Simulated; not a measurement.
# C2H9NOSi: results and run times by method

C2H9NOSi (SMILES NCCO[SiH3]) has 14 atoms, and is taken here as neutral and with spin multiplicity 1. A run at the CCSD(T)/def2-TZVPP level (292 basis functions) needed 3.2 min, on 4 threads of an Intel Xeon Platinum 8259CL (Cascade Lake).

Neighbour distances include: Si–O 1.64 Å, C–O 1.42 Å, C–N 1.45 Å, C–C 1.51 Å. Single points, run with an electronic-structure code. Each one ran with 4 threads of an Intel Xeon Platinum 8259CL (Cascade Lake).

| Method | Basis | Energy (hartree) | Correlation energy (hartree) | HOMO–LUMO gap (eV) | Dipole (D) | Wall time | Notes |
| --- | --- | --- | --- | --- | --- | --- | --- |
| LDA | def2-TZVPP (292 functions) | −498.28404 | – | 4.68 | – | 1.6 s |  |
| BLYP-D4 | def2-TZVPP (292 functions) | −501.14498 | – | 4.88 | – | 2.5 s |  |
| B97M-V | def2-TZVPP (292 functions) | −501.10559 | – | 5.50 | – | 9.0 s |  |
| r²SCAN-D4 | def2-TZVPP (292 functions) | −501.06675 | – | 5.61 | 1.07 | 5.0 s | also forces |
| BHLYP-D4 | def2-TZVPP (292 functions) | −501.10461 | – | 9.48 | – | 3.7 s |  |
| HSE06-D4 | def2-TZVPP (292 functions) | −500.83280 | – | 6.42 | – | 4.1 s |  |
| PBE0-D4 | def2-TZVPP (292 functions) | −500.85158 | – | 7.21 | – | 3.5 s |  |
| PBE-QIDH | def2-TZVPP (292 functions) | −500.73412 | – | – | – | 7.0 s | 9 frozen orbitals |
| MP2 | def2-QZVPP (568 functions) | −500.35666 | −0.99202 | – | – | 30 s | 9 frozen orbitals |
| RPA@PBE | def2-TZVPP (292 functions) | −500.82943 | −1.54471 | – | – | 7.0 s | 9 frozen orbitals |
| CCSD(T) | def2-TZVPP (292 functions) | −500.35701 | −1.01219 | – | – | 3.2 min | 9 frozen orbitals |

On like hardware and at like settings, PBE-QIDH/def2-TZVPP took about 4.2 times as long as LDA/def2-TZVPP, RPA@PBE/def2-TZVPP about 4.2 times and CCSD(T)/def2-TZVPP about 110 times. No ratio to LDA/def2-TZVPP is drawn for r²SCAN-D4/def2-TZVPP or MP2/def2-QZVPP, since the runs differ in settings.

The CCSD(T)/def2-TZVPP run was launched with `dft run in.yaml --threads 4 --pin off --events-out ev --progress --plain --max-ram 10444MiB`.

Times are wall-clock times, each measured once on a shared host, where other jobs can slow it. The times of the program are those of a development build of December 2026. Unless noted, its times include a search for a lower state from other starts. The results hold for the settings shown, and need not be converged.
